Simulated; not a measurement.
# Ag2Cl: results and run times by method

Ag2Cl has 3 atoms, and is taken here with a charge of +1 and with spin multiplicity 3, which need not be its ground state. A run at the RPA@PBE/def2-TZVP level (117 basis functions) needed 7.5 s, on 4 threads of an Arm Neoverse V1, building on an earlier run. Every run below took under five minutes.

Neighbour distances: Ag–Cl 2.54 Å. Single points, computed with an electronic-structure code. Settings: def2-TZVP (117 functions); unrestricted; core potential; started from an earlier run. Hardware for each run: 4 threads of an Arm Neoverse V1.

| Method | Energy (hartree) | Correlation energy (hartree) | Wall time | Notes |
| --- | --- | --- | --- | --- |
| LDA | −751.85853 | – | 3.7 s | no search from other starts |
| PBE-D4 | −753.71894 | – | 8.5 s | no search from other starts |
| B97M-V | −753.73879 | – | 44 s | no search from other starts |
| r²SCAN-D4 | −753.93848 | – | 14 s | no search from other starts |
| HF | −751.46064 | – | 3.1 s | no search from other starts |
| HSE06-D4 | −753.69462 | – | 7.0 s | no search from other starts |
| PBE0-D4 | −753.70186 | – | 74 s |  |
| PBE-QIDH | −753.34798 | – | 15 s | 5 frozen orbitals; no search from other starts |
| RPA@PBE | −752.92136 | −1.56308 | 7.5 s | 5 frozen orbitals; no search from other starts |

No ratio to PBE-D4 is drawn for the higher levels, because of different settings or a start from an earlier run.

The RPA@PBE run was launched with `dft run in.yaml --threads 4 --pin off --events-out ev --progress --plain --max-ram 3916MiB`.

Each time is the wall time of a single run on a shared host, where other jobs can slow it. The program was a development build of December 2026, and later builds may differ in speed. Unless noted, its times include a search for a lower state from other starts. The results hold for the settings shown, and need not be converged.
